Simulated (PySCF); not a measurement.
# Timings for YbH2O3: BLYP, B3LYP and more

YbH2O3 has 6 atoms, and is taken here with a charge of −1 and with spin multiplicity 1. A run at the B3LYP level (85 basis functions) finished in 3.3 s in PySCF, on 2 threads of an Arm Neoverse V1, building on an earlier run. Every run below took under ten seconds.

Neighbour distances: Yb–O 1.88 to 2.12 Å, O–H 0.96 Å. Single points with forces, run with PySCF 2.14.0. Settings: Yb lcecp-1-SVP with ECP59, O def2-SVP, H def2-SVP (85 functions); density fitting; 13 f electrons in the core, outside the multiplicity; started from an earlier run. Each one ran with 2 threads of an Arm Neoverse V1.
- BLYP: 3.9 s; energy −266.22350 hartree, HOMO–LUMO gap 1.77 eV
- M06-L: 5.4 s; energy −266.24822 hartree, HOMO–LUMO gap 3.04 eV
- TPSS: 5.2 s; energy −266.29719 hartree, HOMO–LUMO gap 2.16 eV
- B3LYP: 3.3 s; energy −266.29914 hartree, HOMO–LUMO gap 3.45 eV

No ratio to BLYP is drawn for M06-L, TPSS or B3LYP, because of a start from an earlier run. The highest filled level lies above zero in at least one run, where the extra charge is then held only by the finite basis.

The B3LYP run was launched with `OMP_NUM_THREADS=2 python run.py`.

Each time is the wall time of a single run on a host shared with other jobs, which makes it rough. Results belong to these settings; their convergence is not shown here.
